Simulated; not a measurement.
# The cost of calculations on C3H6O2

C3H6O2 has 11 atoms, and is taken here as neutral and with spin multiplicity 1. A run at the CCSD(T)/def2-TZVPP level (239 basis functions) needed 1.8 min, on 4 threads of a virtual AMD Turin. Every run below took under five minutes.

Neighbour distances: C–O 1.29 to 1.43 Å, C–C 1.41 Å, C–H 1.08 to 1.09 Å. No bond of normal length joins H and C3H5O2, which come within 1.24 Å. The geometry comes from a search for a transition state. Single points, computed with an electronic-structure code. Each run used 4 threads of a virtual AMD Turin.

| Method | Basis | Energy (hartree) | Correlation energy (hartree) | HOMO–LUMO gap (eV) | Wall time | Notes |
| --- | --- | --- | --- | --- | --- | --- |
| LDA | def2-TZVPP (239 functions) | −266.22995 | – | – | 1.5 s |  |
| PBE-D4 | def2-TZVPP (239 functions) | −268.08563 | – | – | 2.4 s |  |
| B97M-V | def2-TZVPP (239 functions) | −268.34021 | – | – | 7.5 s |  |
| r²SCAN-D4 | def2-TZVPP (239 functions) | −268.24530 | – | – | 3.4 s |  |
| HF | STO-3G (31 functions) | −263.20385 | – | – | 0.25 s |  |
| B3LYP-D4 | def2-TZVPP (239 functions) | −268.40081 | – | – | 2.2 s |  |
| PBE0-D4 | def2-TZVPP (239 functions) | −268.08856 | – | 6.10 | 2.2 s |  |
| ωB97M-V | def2-TZVPP (239 functions) | −268.28115 | – | – | 7.0 s |  |
| B2PLYP | def2-TZVPP (239 functions) | −268.17742 | – | – | 6.0 s | 5 frozen orbitals |
| MP2 | def2-QZVPP (465 functions) | −267.88182 | −1.06190 | – | 22 s | 5 frozen orbitals |
| RPA@PBE | def2-TZVPP (239 functions) | −268.31240 | −1.56726 | – | 4.5 s | 5 frozen orbitals |
| CCSD(T) | def2-TZVPP (239 functions) | −267.86548 | −1.05776 | – | 1.8 min | 5 frozen orbitals |

With matching settings and hardware, B2PLYP/def2-TZVPP took about 2.5 times as long as PBE-D4/def2-TZVPP, RPA@PBE/def2-TZVPP about 1.9 times and CCSD(T)/def2-TZVPP about 45 times. No ratio to PBE-D4/def2-TZVPP is drawn for MP2/def2-QZVPP, since the runs differ in settings.

The CCSD(T)/def2-TZVPP run was launched with `dft run in.yaml --threads 4 --pin off --events-out ev --progress --plain --max-ram 9574MiB`.

Each time is the wall time of a single run on a shared host, where other jobs can slow it. The program was a development build of December 2026, and later builds may differ in speed. Unless noted, its times include a search for a lower state from other starts. The results hold for the settings shown, and need not be converged.
